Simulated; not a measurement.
# C3HAlNa at 2 levels of theory: results, times and hardware

C3HAlNa has 6 atoms, and is taken here as neutral and with spin multiplicity 2. A run at the r²SCAN-D4/def2-SVP level (80 basis functions) needed 3.9 s, on 1 thread of an Intel Xeon 6975P-C (Granite Rapids). Every run below took under ten seconds.

Neighbour distances include: Na–Al 2.96 Å, Al–C 2.01 Å, Na–C 2.26 to 2.35 Å, C–C 1.35 Å. Single points, computed with an electronic-structure code. Settings: unrestricted. Each one ran with 1 thread of an Intel Xeon 6975P-C (Granite Rapids).
- r²SCAN-D4 (def2-SVP, 80 functions; no search from other starts): 3.9 s; energy −519.04293 hartree
- HF (STO-3G, 34 functions): 0.89 s; energy −511.33409 hartree

No cost ratio is given, since the runs differ in settings. ⟨S²⟩ of the unrestricted determinant reaches 1.49, against 0.75 for a pure spin state.

The r²SCAN-D4/def2-SVP run was launched with `dft run input.yaml --threads 1 --pin off --max-ram 2610MiB --events-out events.jsonl --progress --plain --runs-dir runs`.

Times are wall-clock times, each measured once on a shared host, where other jobs can slow it. The program was a development build of December 2026, and later builds may differ in speed. Unless noted, its times include a search for a lower state from other starts. Results belong to these settings; their convergence is not shown here.
